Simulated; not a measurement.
What HF and r²SCAN cost for C5H9AlO

C5H9AlO has 16 atoms, and is taken here as neutral and with spin multiplicity 1. A run at the r²SCAN-D4/def2-SVP level (147 basis functions) took 8.8 s, on 2 threads of an Intel Xeon at 2.5 GHz (Skylake/Cascade Lake). Every run below took under ten seconds.

Neighbour distances include: Al–O 1.65 Å, Al–C 2.02 Å, C–O 1.35 Å, C–C 1.32 to 1.49 Å. Single points, computed with an electronic-structure code. Hardware for each run: 2 threads of an Intel Xeon at 2.5 GHz (Skylake/Cascade Lake).

Method     Basis                     Energy (hartree)  HOMO–LUMO gap (eV)  Wall time  Notes
r²SCAN-D4  def2-SVP (147 functions)  −513.12467        4.24                8.8 s      no search from other starts
HF         STO-3G (48 functions)     −505.07837        –                   1.8 s

No ratio is drawn from the two times, since the runs differ in settings.

The r²SCAN-D4/def2-SVP run was launched with:
    dft run input.yaml --threads 2 --pin off --max-ram 5220MiB --events-out events.jsonl --progress --plain --runs-dir runs

Times are wall-clock times, each measured once on a shared host, where other jobs can slow it. The times of the program are those of a development build of December 2026. Unless noted, its times include a search for a lower state from other starts. Results belong to these settings; their convergence is not shown here.
